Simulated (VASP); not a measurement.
# How long does r²SCAN take for H?

The system is a crystal of composition H. A run at the r²SCAN level (1 atom, 19×19×19 k mesh) needed 9.6 s in VASP, with 1 MPI rank on an Intel Xeon. Every run below took under ten seconds.

Cell: 1 atom, space group Im-3m, edges of 1.568 Å, angles of 109.5°, 2.97 Å³ per atom. Single points with fields on a grid, computed with VASP 6.6.1. Settings: plane waves to 520 eV with PAW (H); no spin polarisation.

| Method | k mesh | Gap (eV) | Pressure (GPa) | Wall time | Hardware |
| --- | --- | --- | --- | --- | --- |
| LDA | 18×18×18 | none | −2.7 | 1.7 s | 1 MPI rank, Intel Xeon Platinum 8488C (Sapphire Rapids) |
| PBE | 20×20×20 | none | −0.5 | 2.1 s | 1 MPI rank, AMD EPYC 9R45 (Zen 5) |

No ratio is drawn from the two times, since the runs differ in hardware and settings.

Another cell: 1 atom, space group Im-3m, edges of 2.068 Å, angles of 109.5°, 6.81 Å³ per atom. Single point, run with VASP 6.6.1. Settings: plane waves to 550 eV with PAW (H); a 19×19×19 k mesh; no spin polarisation. r²SCAN took 9.6 s with 1 MPI rank on an Intel Xeon. Result: no gap, pressure −22.9 GPa.

The time of r²SCAN includes a first step with PBE, which took 2.2 s.

Each step of the r²SCAN run was launched with `mpirun -np 1 vasp_std > vasp.out`.

Times are wall-clock times, each measured once on a host shared with other jobs, which makes it rough. Results belong to these settings; their convergence is not shown here.
